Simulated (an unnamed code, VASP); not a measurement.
# What HSE06 cost for Mg32S33

The system is a supercell of composition Mg32S33 with a charge of +1 per cell. A run at the HSE06 level (65 atoms, 1×1×1 shifted k mesh) finished in 46 s in the unnamed code, on one NVIDIA GB300 GPU and 8 threads of an Arm Neoverse V2.

Cell: 65 atoms, edges of 10.364 Å, angles of 90°, 17.13 Å³ per atom. Single points with forces, populations and analysis of states, computed with the unnamed code. Settings: a 1×1×1 shifted k mesh; spin-polarised; symmetry off. Hardware for each run: one NVIDIA GB300 GPU and 8 threads of an Arm Neoverse V2.
- r²SCAN (plane waves to 500 eV with PAW): 9.6 s; gap 0.84 eV, largest force 0.068 eV/Å, net moment 3.00 μB
- HSE06 (plane waves to 420 eV with PAW): 46 s; largest force 0.103 eV/Å

No ratio is drawn from the two times, since the runs differ in settings. At one k point in this cell, the results of HSE06 may be off.

The cell is the same as above. Single point with forces, stress, populations and fields on a grid, run with VASP 6.6.1. Settings: plane waves to 400 eV with PAW (Mg, S); a 1×1×1 shifted k mesh; spin-polarised; symmetry off; PBEsol. Result: largest force 0.066 eV/Å, net moment 2.95 μB.

The HSE06 run was launched with `dft run in.yaml --threads 8 --pin off --max-ram 118750MiB --runs-dir r --events-out ev --progress --plain --backend cuda --devices 0,`.

Each time is the wall time of a single run on a shared host, where other jobs can slow it. Other jobs may have used the GPU too. The times of the unnamed code are those of a development build of December 2026. With spin, its times can include a search for a lower state. Gaps lie between the cell's highest filled and lowest empty level on the k mesh. Results belong to these settings; their convergence is not shown here.
